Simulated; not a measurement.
# C3H7Li: results and run times by method

C3H7Li has 11 atoms, and is taken here as neutral and with spin multiplicity 1. A run at the CCSD(T)/def2-TZVPP level (210 basis functions) finished in 82 s, on 2 threads of an Arm Neoverse V1. Every run below took under five minutes.

Neighbour distances include: C–C 1.34 to 1.50 Å, Li–C 1.94 Å, C–H 1.09 to 1.10 Å, Li–H 1.97 Å. Single points, run with an electronic-structure code. Settings: def2-TZVPP (210 functions). Hardware for each run: 2 threads of an Arm Neoverse V1.

| Method | Energy (hartree) | Correlation energy (hartree) | HOMO–LUMO gap (eV) | Wall time | Notes |
| --- | --- | --- | --- | --- | --- |
| PBE-D4 | −125.82259 | – | – | 2.4 s |  |
| r²SCAN-D4 | −125.93073 | – | – | 4.5 s |  |
| B3LYP-D4 | −126.04525 | – | – | 2.7 s |  |
| PBE0-D4 | −125.84445 | – | 4.49 | 2.9 s |  |
| ωB97M-V | −125.92937 | – | – | 11 s |  |
| CCSD(T) | −125.73206 | −0.64815 | – | 82 s | 3 frozen orbitals |

On like hardware and at like settings, r²SCAN-D4 took about 1.9 times as long as PBE-D4, ωB97M-V about 4.5 times and CCSD(T) about 35 times.

The CCSD(T) run was launched with `dft run in.yaml --threads 2 --pin off --events-out ev --progress --plain --max-ram 4352MiB`.

Times are wall-clock times, each measured once on a host shared with other jobs, which makes it rough. The times of the program are those of a development build of December 2026. Unless noted, its times include a search for a lower state from other starts. The results hold for the settings shown, and need not be converged.
